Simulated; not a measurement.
# The cost of calculations on C4H4ClF3

C4H4ClF3 (SMILES CC(Cl)=CC(F)(F)F) has 12 atoms, and is taken here as neutral and with spin multiplicity 1. A run at the CCSD(T)/def2-SVP level (136 basis functions) finished in 28 s, on 4 threads of an Arm Neoverse V1. Every run below took under a minute.

Neighbour distances: C–Cl 1.74 Å, C–F 1.33 to 1.34 Å, C–C 1.34 to 1.50 Å, C–H 1.09 to 1.10 Å. Single points, computed with an electronic-structure code. Each one ran with 4 threads of an Arm Neoverse V1.

| Method | Basis | Energy (hartree) | Correlation energy (hartree) | HOMO–LUMO gap (eV) | Dipole (D) | Wall time | Notes |
| --- | --- | --- | --- | --- | --- | --- | --- |
| PBE0 | def2-SVPD (208 functions) | −913.48970 | – | 6.89 | 1.51 | 5.4 s | also forces |
| MP2 | def2-TZVPP (315 functions) | −913.39119 | −1.57822 | – | – | 9.0 s | 12 frozen orbitals |
| CCSD(T) | def2-SVP (136 functions) | −912.40716 | −1.29902 | – | – | 28 s | 12 frozen orbitals |

No ratio to PBE0/def2-SVPD is drawn for MP2/def2-TZVPP or CCSD(T)/def2-SVP, since the runs differ in settings.

Another geometry was used too. Neighbour distances: C–Cl 1.72 Å, C–F 1.34 to 1.35 Å, C–C 1.33 to 1.49 Å, C–H 1.08 to 1.09 Å. Single point, run with an electronic-structure code. Settings: def2-SVP (136 functions); no search from other starts. r²SCAN-D4 took 1.8 s on 4 threads of an Arm Neoverse V1. Result: energy −913.82491 hartree.

The CCSD(T)/def2-SVP run was launched with `dft run input.yaml --threads 4 --pin off --max-ram 7830MiB --events-out events.jsonl --progress --plain --runs-dir runs`.

Each time is the wall time of a single run on a shared host, where other jobs can slow it. The times of the program are those of a development build of December 2026. Unless noted, its times include a search for a lower state from other starts. The results hold for the settings shown, and need not be converged.
